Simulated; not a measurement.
# The cost of calculations on CuCd3O

The system is a periodic cell of composition CuCd3O. A run at the r²SCAN level (5 atoms, 10×10×4 k mesh) needed 1.9 min, on 1 thread of an AMD EPYC 9R45 (Zen 5). Every run below took under five minutes.

Cell: 5 atoms, edges of 3.137, 3.137 and 8.790 Å, angles of 90°, 90.1° and 90°, 17.30 Å³ per atom. Single points with forces, stress, bands on a path, DOS, Bader charges, populations and fields on a grid, computed with an electronic-structure code. Settings: a 10×10×4 k mesh; no spin polarisation. Each run used 1 thread of an AMD EPYC 9R45 (Zen 5).

| Method | Basis | Gap (eV) | Pressure (GPa) | Largest force (eV/Å) | Wall time |
| --- | --- | --- | --- | --- | --- |
| PBE | PAW, 420 eV | none | 0.0 | 0.005 | 66 s |
| r²SCAN | PAW, 500 eV | none | −3.6 | 0.183 | 1.9 min |

No cost ratio is given, since the runs differ in settings.

The r²SCAN run was launched with `dft run input.yaml --threads 1 --pin off --max-ram 2560MiB --backend cpu --events-out ev --progress --plain --runs-dir out`.

Each time is the wall time of a single run on a shared host, where other jobs can slow it. The times of the program are those of a development build of December 2026. Results belong to these settings; their convergence is not shown here.
